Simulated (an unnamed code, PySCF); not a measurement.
# C2H4BClO2 at 15 levels of theory: results, times and hardware

C2H4BClO2 (SMILES CC(=O)OBCl) has 10 atoms, and is taken here as neutral and with spin multiplicity 1. A run at the CCSD(T)/def2-TZVPP level (253 basis functions) finished in 1.7 min in the unnamed code, on 4 threads of an Intel Xeon at 2.6 GHz.

Neighbour distances include: B–Cl 1.74 Å, C–O 1.19 to 1.38 Å, B–O 1.36 Å, C–C 1.49 Å. Single points, computed with the unnamed code. Settings: def2-TZVPP (253 functions). Hardware for each run: 4 threads of an Intel Xeon at 2.6 GHz.

| Method | Energy (hartree) | Correlation energy (hartree) | HOMO–LUMO gap (eV) | Dipole (D) | Wall time | Notes |
| --- | --- | --- | --- | --- | --- | --- |
| LDA | −710.77183 | – | 4.48 | – | 1.2 s |  |
| revPBE-D4 | −714.19087 | – | 4.61 | – | 1.8 s |  |
| B97M-V | −714.18155 | – | 5.44 | – | 6.5 s |  |
| r²SCAN-D4 | −714.16775 | – | 5.22 | 2.41 | 3.5 s | also forces |
| HF | −712.19773 | – | – | – | 1.0 s | density fitting |
| HSE06-D4 | −713.87505 | – | 6.49 | – | 2.7 s |  |
| PBE0-D4 | −713.89598 | – | 7.28 | – | 2.3 s |  |
| r²SCANh-D4 | −714.15232 | – | 6.22 | – | 3.9 s |  |
| PBE-QIDH | −713.76941 | – | – | – | 4.7 s | 10 frozen orbitals |
| MP2 | −713.26496 | −1.06751 | – | – | 11 s | 10 frozen orbitals |
| RPA@PBE | −713.82743 | −1.70003 | – | – | 4.2 s | 10 frozen orbitals |
| CCSD(T) | −713.34812 | −1.15021 | – | – | 1.7 min | 10 frozen orbitals |

On like hardware and at like settings, PBE-QIDH took about 3.9 times as long as LDA, RPA@PBE about 3.5 times and CCSD(T) about 86 times. No ratio to LDA is drawn for r²SCAN-D4 or MP2, since the runs differ in settings.

Neighbour distances include: B–Cl 1.74 Å, C–O 1.19 to 1.38 Å, B–O 1.36 Å, C–C 1.49 Å. Single points, run with PySCF 2.14.0.

| Method | Basis | Energy (hartree) | Correlation energy (hartree) | HOMO–LUMO gap (eV) | Dipole (D) | Notes |
| --- | --- | --- | --- | --- | --- | --- |
| SVWN5 | 6-31G** (108 functions) | −710.62967 | – | 4.46 | 2.45 | also forces |
| r²SCAN | 6-31G** (108 functions) | −714.02607 | – | 5.22 | 2.47 | also forces |
| HF | def2-SVP (108 functions) | −711.74476 | – | 15.20 | 2.49 | also forces |
| PBE0 | def2-SVP (108 functions) | −713.44417 | – | 7.35 | 2.32 | also forces |
| MP2 | def2-SVP (108 functions) | −712.58475 | −0.83999 | – | – | 10 frozen orbitals |

The CCSD(T)/def2-TZVPP run was launched with `dft run in.yaml --threads 4 --pin off --events-out ev --progress --plain --max-ram 10444MiB`.

Each time is the wall time of a single run on a shared host, where other jobs can slow it. The times of the unnamed code are those of a development build of December 2026. Unless noted, its times include a search for a lower state from other starts. Results belong to these settings; their convergence is not shown here.
